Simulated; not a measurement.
# C8H20NbO4: results and run times by method

C8H20NbO4 has 33 atoms, and is taken here as neutral and with spin multiplicity 2. A run at the RPA@PBE/def2-TZVP level (532 basis functions) finished in 8.5 s, on one NVIDIA H100 GPU and 2 threads of an AMD EPYC 7R13 (Zen 3), building on an earlier run.

Neighbour distances: Nb–O 1.90 to 1.91 Å, C–O 1.40 Å, C–C 1.52 Å, C–H 1.10 to 1.11 Å. Single points, run with an electronic-structure code. Settings: unrestricted. Each one ran with one NVIDIA H100 GPU and 2 threads of an AMD EPYC 7R13 (Zen 3).

| Method | Basis | Energy (hartree) | Correlation energy (hartree) | Dipole (D) | Wall time | Notes |
| --- | --- | --- | --- | --- | --- | --- |
| PBE-D4 | def2-TZVP (532 functions) | −674.47028 | – | 1.14 | 8.5 s | no search from other starts; density fitting; core potential; started from an earlier run; also forces |
| r²SCAN-D4 | def2-TZVP (532 functions) | −674.87911 | – | – | 8.5 s | no search from other starts; density fitting; core potential; started from an earlier run |
| HF | STO-3G (107 functions) | −4322.54617 | – | – | 3.9 s | no search from other starts |
| PBE0-D4 | def2-TZVP (532 functions) | −674.47192 | – | – | 7.0 s | no search from other starts; density fitting; core potential; started from an earlier run |
| r²SCAN0-D4 | def2-TZVP (532 functions) | −674.74839 | – | – | 7.5 s | no search from other starts; density fitting; core potential; started from an earlier run |
| ωB97M-V | def2-TZVP (532 functions) | −674.80844 | – | 1.20 | 18 s | density fitting; core potential; also forces |
| PBE-QIDH | def2-TZVP (532 functions) | −674.26115 | – | – | 8.5 s | 12 frozen orbitals; no search from other starts; density fitting; core potential; started from an earlier run |
| MP2 | def2-TZVP (532 functions) | −673.48559 | −2.67225 | – | 6.5 s | 12 frozen orbitals; no search from other starts; core potential; started from an earlier run |
| RPA@PBE | def2-TZVP (532 functions) | −674.88793 | −4.26271 | – | 8.5 s | 12 frozen orbitals; no search from other starts; core potential; started from an earlier run |

No ratio to PBE-D4/def2-TZVP is drawn for the higher levels, since the runs differ in settings.

The RPA@PBE/def2-TZVP run was launched with `dft run in.yaml --threads 2 --pin off --events-out ev --progress --plain --max-ram 32768MiB --backend cuda --devices 0, --max-vram 18GiB`.

Times are wall-clock times, each measured once on a host shared with other jobs, which makes it rough. Other jobs may have used the GPU too. The times of the program are those of a development build of December 2026. Unless noted, its times include a search for a lower state from other starts. The results hold for the settings shown, and need not be converged.
